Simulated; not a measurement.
# How long does HSE06 take for Cd16BTe15?

The system is a supercell of composition Cd16BTe15 with a charge of −3 per cell. A run at the HSE06 level (32 atoms, 1×1×1 shifted k mesh) took 37 s, on one NVIDIA H100 GPU and 2 threads of an AMD EPYC 7R13 (Zen 3), building on an earlier run. Every run below took under a minute.

Cell: 32 atoms, edges of 11.356 Å, angles of 109.5°, 35.23 Å³ per atom. Single points with forces, computed with an electronic-structure code. Settings: a 1×1×1 shifted k mesh; no spin polarisation. Each one ran with one NVIDIA H100 GPU and 2 threads of an AMD EPYC 7R13 (Zen 3).
- LDA (plane waves to 420 eV with PAW (an earlier set)): 7.9 s; gap 1.38 eV, largest force 0.094 eV/Å
- PBE (plane waves to 550 eV with PAW (an earlier set)): 6.2 s; gap 1.47 eV, largest force 0.010 eV/Å
- r²SCAN (plane waves to 500 eV with PAW (an earlier set)): 5.9 s; gap 1.73 eV, largest force 0.060 eV/Å
- HSE06 (plane waves to 420 eV with PAW (an earlier set); started from an earlier run; also populations and analysis of states): 37 s; largest force 0.089 eV/Å

No ratio to PBE is drawn for r²SCAN or HSE06, since the runs differ in settings. At one k point in this cell, the results of HSE06 may be off.

Each time is the wall time of a single run on a host shared with other jobs, which makes it rough. Other jobs may have used the GPU too. The program was a development build of December 2026, and later builds may differ in speed. Gaps lie between the cell's highest filled and lowest empty level on the k mesh. The results hold for the settings shown, and need not be converged.
